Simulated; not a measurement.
How long does RPA@PBE take for InPBr3F3?

InPBr3F3 has 8 atoms, and is taken here as neutral and with spin multiplicity 1. A run at the RPA@PBE/def2-TZVP level (324 basis functions) needed 29 s, on 4 threads of an Intel Xeon at 2.5 GHz, building on an earlier run. Every run below took under a minute.

Neighbour distances: In–Br 2.49 Å, In–P 2.91 Å, P–F 1.58 Å. Single points, computed with an electronic-structure code. Settings: no search from other starts. Hardware for each run: 4 threads of an Intel Xeon at 2.5 GHz.

Method        Basis                      Energy (hartree)  Correlation energy (hartree)  HOMO–LUMO gap (eV)  Dipole (D)  Wall time  Notes
PBE-D4        def2-TZVP (324 functions)  −8552.34308       –                             3.53                1.50        10 s       core potential; started from an earlier run; also forces
r²SCAN-D4     def2-TZVP (324 functions)  −8553.81356       –                             4.03                –           17 s       core potential; started from an earlier run
HF            STO-3G (105 functions)     −13948.16670      –                             13.77               –           2.7 s
CAM-B3LYP-D4  def2-TZVP (324 functions)  −8554.23487       –                             7.86                –           34 s       core potential; started from an earlier run
PBE0-D4       def2-TZVP (324 functions)  −8552.62962       –                             5.63                –           26 s       core potential; started from an earlier run
r²SCANh-D4    def2-TZVP (324 functions)  −8553.77829       –                             4.79                –           31 s       core potential; started from an earlier run
MP2           def2-TZVP (324 functions)  −8547.94695       −1.98148                      –                   –           34 s       39 frozen orbitals; core potential; started from an earlier run
RPA@PBE       def2-TZVP (324 functions)  −8548.74588       −2.91694                      –                   –           29 s       39 frozen orbitals; core potential; started from an earlier run

No ratio to PBE-D4/def2-TZVP is drawn for the higher levels, since the runs differ in settings.

The RPA@PBE/def2-TZVP run was launched with:
    dft run in.yaml --threads 4 --pin off --events-out ev --progress --plain --max-ram 4787MiB

Times are wall-clock times, each measured once on a host shared with other jobs, which makes it rough. The program was a development build of December 2026, and later builds may differ in speed. The results hold for the settings shown, and need not be converged.
